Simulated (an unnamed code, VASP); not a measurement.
# B33As31: results and run times by method

The system is a supercell of composition B33As31 with a charge of +3 per cell. A run at the HSE06 level (64 atoms, 1×1×1 shifted k mesh) finished in 52 s in the unnamed code, on one NVIDIA GB300 GPU and 8 threads of an Arm Neoverse V2.

Cell: 64 atoms, edges of 9.536 Å, angles of 90°, 13.55 Å³ per atom. Single point with forces, populations and analysis of states, run with the unnamed code. Settings: plane waves to 420 eV with PAW; a 1×1×1 shifted k mesh; spin-polarised; symmetry off. HSE06 took 52 s on one NVIDIA GB300 GPU and 8 threads of an Arm Neoverse V2. Result: largest force 0.435 eV/Å.

At one k point in this cell, the results of HSE06 may be off.

The cell is the same as above. Single point with forces, stress and populations, computed with VASP 6.6.1. Settings: plane waves to 420 eV with PAW (As, B); a 1×1×1 shifted k mesh; spin-polarised; symmetry off; PBEsol. Result: no gap, largest force 0.886 eV/Å.

The forces show that the atoms are well away from equilibrium.

The HSE06 run was launched with `dft run in.yaml --threads 8 --pin off --max-ram 118750MiB --runs-dir r --events-out ev --progress --plain --backend cuda --devices 0,`.

Each time is the wall time of a single run on a shared host, where other jobs can slow it. Other jobs may have used the GPU too. The unnamed code was a development build of December 2026, and later builds may differ in speed. With spin, its times can include a search for a lower state. The 1×1×1 mesh is coarse, and a denser one would cost more. Results belong to these settings; their convergence is not shown here.
